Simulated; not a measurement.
# How long does r²SCAN take for Ti3V5?

The system is a crystal of composition Ti3V5. A run at the r²SCAN level (8 atoms, 4×4×2 k mesh) needed 6.5 min, on 2 threads of a virtual AMD Turin (Zen 5). Every run below took under ten minutes.

Starting cell: 8 atoms, space group Pmmm, edges of 3.065, 4.383 and 8.427 Å, angles of 90°, 14.15 Å³ per atom. Relaxation of cell and atoms, run with an electronic-structure code. Settings: plane waves to 420 eV with PAW; a 12×8×4 k mesh; no spin polarisation. PBEsol took 2.6 min on 2 threads of an Arm Neoverse V1. Result: relaxed volume 14.17 Å³/atom, no gap.

Another cell: 8 atoms, space group Pmmm, edges of 4.286, 4.419 and 8.865 Å, angles of 90°, 20.98 Å³ per atom. Single point with forces, stress and populations, computed with an electronic-structure code. Settings: plane waves to 500 eV with PAW; a 4×4×2 k mesh; spin-polarised. r²SCAN took 6.5 min on 2 threads of a virtual AMD Turin (Zen 5). Result: no gap, pressure −16.6 GPa, largest force 0.464 eV/Å, net moment 8.48 μB.

The r²SCAN run was launched with `dft run input.yaml --threads 2 --pin off --max-ram 5120MiB --backend cpu --events-out ev --progress --plain --runs-dir out`.

Times are wall-clock times, each measured once on a host shared with other jobs, which makes it rough. The times of the program are those of a development build of December 2026. Some runs may not have reached the lowest state. Results belong to these settings; their convergence is not shown here.
